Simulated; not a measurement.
# Timings for CF2SSi: MP2 and CCSD(T)

CF2SSi has 5 atoms, and is taken here as neutral and with spin multiplicity 1. A run at the CCSD(T)/def2-SVP level (78 basis functions) needed 4.8 s, on 1 thread of an Arm Neoverse V1. Every run below took under ten seconds.

Neighbour distances include: Si–S 2.64 Å, Si–F 1.65 Å, C–S 1.63 Å, Si–C 1.94 Å. Single points, run with an electronic-structure code. Each one ran with 1 thread of an Arm Neoverse V1.

| Method | Basis | Energy (hartree) | Correlation energy (hartree) | Wall time | Notes |
| --- | --- | --- | --- | --- | --- |
| MP2 | def2-TZVPP (177 functions) | −924.23951 | −0.91834 | 6.3 s | 13 frozen orbitals |
| CCSD(T) | def2-SVP (78 functions) | −923.52675 | −0.75235 | 4.8 s | 13 frozen orbitals |

No ratio is drawn from the two times, since the runs differ in settings.

The CCSD(T)/def2-SVP run was launched with `dft run input.yaml --threads 1 --pin off --max-ram 2610MiB --events-out events.jsonl --progress --plain --runs-dir runs`.

Times are wall-clock times, each measured once on a host shared with other jobs, which makes it rough. The times of the program are those of a development build of December 2026. Unless noted, its times include a search for a lower state from other starts. The results hold for the settings shown, and need not be converged.
